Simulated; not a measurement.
# C4H7NO3S at 3 levels of theory: results, times and hardware

C4H7NO3S (SMILES CS(=O)C(C=N)C(=O)O) has 16 atoms, and is taken here as neutral and with spin multiplicity 1. A run at the CCSD(T)/def2-SVP level (165 basis functions) needed 99 s, on 4 threads of an Arm Neoverse V1. Every run below took under five minutes.

Neighbour distances include: S–O 1.50 Å, C–S 1.82 to 1.94 Å, C–O 1.21 to 1.34 Å, C–N 1.27 Å. Single points, computed with an electronic-structure code. Each one ran with 4 threads of an Arm Neoverse V1.

| Method | Basis | Energy (hartree) | Correlation energy (hartree) | Wall time | Notes |
| --- | --- | --- | --- | --- | --- |
| MP2 | def2-TZVPP (388 functions) | −834.00070 | −1.75060 | 20 s | 13 frozen orbitals |
| CCSD(T) | def2-SVP (165 functions) | −833.07088 | −1.50259 | 99 s | 13 frozen orbitals |

No ratio is drawn from the two times, since the runs differ in settings.

Another geometry was used too. Neighbour distances include: S–O 1.46 Å, C–S 1.84 to 1.93 Å, C–O 1.21 to 1.34 Å, C–N 1.25 Å. Single point, run with an electronic-structure code. Settings: def2-SVP (165 functions); no search from other starts. r²SCAN-D4 took 2.8 s on 4 threads of an Arm Neoverse V1. Result: energy −834.49032 hartree.

The CCSD(T)/def2-SVP run was launched with `dft run input.yaml --threads 4 --pin off --max-ram 7830MiB --events-out events.jsonl --progress --plain --runs-dir runs`.

Each time is the wall time of a single run on a host shared with other jobs, which makes it rough. The program was a development build of December 2026, and later builds may differ in speed. Unless noted, its times include a search for a lower state from other starts. Results belong to these settings; their convergence is not shown here.
